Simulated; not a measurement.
# C4H10BN at 2 levels of theory: results, times and hardware

C4H10BN (SMILES CCC1(C)BN1) has 16 atoms, and is taken here as neutral and with spin multiplicity 1. A geometry optimisation at the B3LYP-D4/6-31G level (74 basis functions) needed 51 s, on 1 thread of an Arm Neoverse V2.

Neighbour distances at the start include: C–N 1.40 Å, C–C 1.53 to 1.57 Å, B–N 1.56 Å, B–C 1.54 Å. Geometry optimisations, computed with an electronic-structure code.
- B3LYP-D4 (6-31G, 74 functions): 51 s on 1 thread of an Arm Neoverse V2; energy −237.98238 hartree, dipole 1.01 D
- PBE0 (STO-3G, 40 functions; unrestricted): 1.7 min on 1 thread of an Intel Xeon Platinum 8259CL (Cascade Lake); energy −234.85646 hartree, dipole 1.32 D

No ratio is drawn from the two times, since the runs differ in hardware and settings.

The B3LYP-D4/6-31G run was launched with `dft run input.yaml --threads 1 --pin off --max-ram 2048MiB --backend cpu --events-out ev --progress --plain --runs-dir out`.

Times are wall-clock times, each measured once on a shared host, where other jobs can slow it. The times of the program are those of a development build of December 2026. Unless noted, its times include a search for a lower state from other starts. The results hold for the settings shown, and need not be converged.
